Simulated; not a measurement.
# Timings for C5H4BF3: r²SCAN, CCSD(T) and more

C5H4BF3 (SMILES CC#CC(=CF)B(F)F) has 13 atoms, and is taken here as neutral and with spin multiplicity 1. A run at the CCSD(T)/def2-SVP level (146 basis functions) took 45 s, on 4 threads of an Arm Neoverse V2. Every run below took under a minute.

Neighbour distances include: C–F 1.32 Å, B–F 1.32 Å, C–C 1.21 to 1.45 Å, B–C 1.56 Å. Single points, run with an electronic-structure code. Hardware for each run: 4 threads of an Arm Neoverse V2.
- PBE0 (def2-SVPD, 221 functions; also forces): 5.7 s; energy −516.45343 hartree, HOMO–LUMO gap 5.28 eV, dipole 3.03 D
- MP2 (def2-TZVPP, 335 functions; 9 frozen orbitals): 9.0 s; energy −516.55036 hartree, correlation energy −1.60698 hartree
- CCSD(T) (def2-SVP, 146 functions; 9 frozen orbitals): 45 s; energy −515.67864 hartree, correlation energy −1.35022 hartree

No ratio to PBE0/def2-SVPD is drawn for MP2/def2-TZVPP or CCSD(T)/def2-SVP, since the runs differ in settings.

Another geometry was used too. Neighbour distances include: C–F 1.33 Å, B–F 1.31 to 1.32 Å, C–C 1.20 to 1.44 Å, B–C 1.56 Å. Single point, computed with an electronic-structure code. Settings: def2-SVP (146 functions); no search from other starts. r²SCAN-D4 took 1.5 s on 4 threads of an Arm Neoverse V2. Result: energy −516.71750 hartree.

The CCSD(T)/def2-SVP run was launched with `dft run input.yaml --threads 4 --pin off --max-ram 7830MiB --events-out events.jsonl --progress --plain --runs-dir runs`.

Each time is the wall time of a single run on a host shared with other jobs, which makes it rough. The program was a development build of December 2026, and later builds may differ in speed. Unless noted, its times include a search for a lower state from other starts. Results belong to these settings; their convergence is not shown here.
